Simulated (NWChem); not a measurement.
How long does B3LYP take for C3H2Cl2?

C3H2Cl2 (SMILES C#CC(Cl)Cl) has 7 atoms, and is taken here as neutral and with spin multiplicity 1. A run at the B3LYP/6-31G* level (87 basis functions) needed 33 s in NWChem, on 1 thread of an Intel Xeon Platinum 8559C (Emerald Rapids).

Neighbour distances: C–Cl 1.79 Å, C–C 1.20 to 1.44 Å, C–H 1.05 to 1.09 Å. Single points with forces, computed with NWChem 7.3.0. Each one ran with 1 thread of an Intel Xeon Platinum 8559C (Emerald Rapids).

Method  Basis                  Energy (hartree)  HOMO–LUMO gap (eV)  Dipole (D)  Wall time  Notes
HF      3-21G (57 functions)   −1028.63155       14.80               2.48        3.3 s
B3LYP   6-31G* (87 functions)  −1035.82408       –                   2.04        33 s       Cartesian functions

No cost ratio is given, since the runs differ in settings.

The B3LYP/6-31G* run was launched with:
    nwchem job.nw > job.out

Times are wall-clock times, each measured once on a shared host, where other jobs can slow it. The results hold for the settings shown, and need not be converged.
